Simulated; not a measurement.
# What PBE and CCSD(T) cost for CH3BSi

CH3BSi has 6 atoms, and is taken here as neutral and with spin multiplicity 1. A run at the CCSD(T)/def2-TZVPP level (146 basis functions) finished in 79 s, on 2 threads of an Arm Neoverse V2. Every run below took under five minutes.

Neighbour distances: B–Si 1.97 Å, B–C 1.47 Å, Si–H 1.48 to 1.49 Å. Single points, computed with an electronic-structure code. Settings: def2-TZVPP (146 functions). Hardware for each run: 2 threads of an Arm Neoverse V2.

| Method | Energy (hartree) | Correlation energy (hartree) | HOMO–LUMO gap (eV) | Wall time | Notes |
| --- | --- | --- | --- | --- | --- |
| PBE-D4 | −353.76382 | – | – | 7.0 s |  |
| r²SCAN-D4 | −353.93693 | – | – | 9.5 s |  |
| B3LYP-D4 | −354.05377 | – | – | 5.5 s |  |
| PBE0-D4 | −353.80124 | – | 1.91 | 5.5 s |  |
| ωB97M-V | −353.96398 | – | – | 20 s |  |
| CCSD(T) | −353.41699 | −0.38999 | – | 79 s | 7 frozen orbitals |

With matching settings and hardware, r²SCAN-D4 took about 1.4 times as long as PBE-D4, ωB97M-V about 2.9 times and CCSD(T) about 11 times.

The CCSD(T) run was launched with `dft run in.yaml --threads 2 --pin off --events-out ev --progress --plain --max-ram 4352MiB`.

Each time is the wall time of a single run on a shared host, where other jobs can slow it. The program was a development build of December 2026, and later builds may differ in speed. Unless noted, its times include a search for a lower state from other starts. Results belong to these settings; their convergence is not shown here.
